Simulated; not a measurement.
How long does r²SCAN take for C6H6BOP?

C6H6BOP (SMILES Bc1cccpc1C=O) has 15 atoms, and is taken here as neutral and with spin multiplicity 1. A run at the r²SCAN-D4/def2-SVP level (160 basis functions) finished in 3.9 s, on 2 threads of an Arm Neoverse V2. Every run below took under ten seconds.

Neighbour distances include: C–P 1.74 to 1.75 Å, C–O 1.20 Å, C–C 1.38 to 1.45 Å, B–C 1.57 Å. Single points, run with an electronic-structure code. Each run used 2 threads of an Arm Neoverse V2.

Method     Basis                     Energy (hartree)  HOMO–LUMO gap (eV)  Wall time  Notes
r²SCAN-D4  def2-SVP (160 functions)  −673.05843        3.27                3.9 s      no search from other starts
HF         STO-3G (55 functions)     −662.96961        –                   0.34 s

No cost ratio is given, since the runs differ in settings.

The r²SCAN-D4/def2-SVP run was launched with:
    dft run input.yaml --threads 2 --pin off --max-ram 5220MiB --events-out events.jsonl --progress --plain --runs-dir runs

Each time is the wall time of a single run on a shared host, where other jobs can slow it. The program was a development build of December 2026, and later builds may differ in speed. Unless noted, its times include a search for a lower state from other starts. Results belong to these settings; their convergence is not shown here.
